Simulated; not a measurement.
# The cost of calculations on C9H18O

C9H18O (SMILES CCCCCCCC(C)=O) has 28 atoms, and is taken here as neutral and with spin multiplicity 1. A run at the CCSD(T)/def2-TZVPP level (562 basis functions) needed 2.0 min, on one NVIDIA H100 GPU and 4 threads of an AMD EPYC 7R13 (Zen 3). Every run below took under five minutes.

Neighbour distances: C–O 1.21 Å, C–C 1.51 to 1.53 Å, C–H 1.09 to 1.10 Å. Single points, computed with an electronic-structure code. Each run used one NVIDIA H100 GPU and 4 threads of an AMD EPYC 7R13 (Zen 3).

| Method | Basis | Energy (hartree) | Correlation energy (hartree) | HOMO–LUMO gap (eV) | Dipole (D) | Wall time | Notes |
| --- | --- | --- | --- | --- | --- | --- | --- |
| LDA | def2-TZVPP (562 functions) | −425.30287 | – | 3.87 | – | 2.7 s |  |
| revPBE-D4 | def2-TZVPP (562 functions) | −429.12664 | – | 3.99 | – | 5.5 s |  |
| B97M-V | def2-TZVPP (562 functions) | −429.18722 | – | 4.81 | – | 6.0 s |  |
| r²SCAN-D4 | def2-TZVPP (562 functions) | −428.93885 | – | 4.51 | 2.75 | 4.9 s | also forces |
| HSE06-D4 | def2-TZVPP (562 functions) | −428.66655 | – | 5.93 | – | 3.4 s |  |
| PBE0-D4 | def2-TZVPP (562 functions) | −428.69400 | – | 6.72 | – | 4.8 s |  |
| ωB97X-V | def2-TZVPP (562 functions) | −429.07689 | – | 11.54 | – | 4.1 s |  |
| PBE-QIDH | def2-TZVPP (562 functions) | −428.61940 | – | – | – | 4.3 s | 10 frozen orbitals |
| MP2 | def2-QZVPP (1110 functions) | −428.24918 | −1.90212 | – | – | 22 s | 10 frozen orbitals |
| RPA@PBE | def2-TZVPP (562 functions) | −429.18437 | −2.95538 | – | – | 7.0 s | 10 frozen orbitals |
| CCSD(T) | def2-TZVPP (562 functions) | −428.28208 | −1.95474 | – | – | 2.0 min | 10 frozen orbitals |

No ratio to LDA/def2-TZVPP is drawn for the higher levels, because of different settings or a GPU on a shared host.

The CCSD(T)/def2-TZVPP run was launched with `dft run in.yaml --threads 4 --pin off --events-out ev --progress --plain --max-ram 41984MiB --backend cuda --devices 0, --max-vram 37GiB`.

Times are wall-clock times, each measured once on a shared host, where other jobs can slow it. Other jobs may have used the GPU too. The times of the program are those of a development build of December 2026. Unless noted, its times include a search for a lower state from other starts. Results belong to these settings; their convergence is not shown here.
